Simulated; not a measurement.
# How long does r²SCAN take for C2H5AlFGa?

C2H5AlFGa has 10 atoms, and is taken here as neutral and with spin multiplicity 1. A run at the r²SCAN-D4/def2-SVP level (117 basis functions) took 1.9 s, on 2 threads of an Arm Neoverse V2. Every run below took under ten seconds.

Neighbour distances include: Ga–Al 2.66 Å, Al–F 1.65 Å, C–C 1.20 Å, Al–H 1.64 to 1.65 Å. No bond of normal length joins C2H2 and GaAlH3F, which come within 2.49 Å. Single points, run with an electronic-structure code. Each one ran with 2 threads of an Arm Neoverse V2.
- r²SCAN-D4 (def2-SVP, 117 functions; no search from other starts): 1.9 s; energy −2345.71516 hartree
- HF (STO-3G, 47 functions): 0.68 s; energy −2315.39690 hartree

No cost ratio is given, since the runs differ in settings.

The r²SCAN-D4/def2-SVP run was launched with `dft run input.yaml --threads 2 --pin off --max-ram 4350MiB --events-out events.jsonl --progress --plain --runs-dir runs`.

Each time is the wall time of a single run on a shared host, where other jobs can slow it. The program was a development build of December 2026, and later builds may differ in speed. Unless noted, its times include a search for a lower state from other starts. The results hold for the settings shown, and need not be converged.
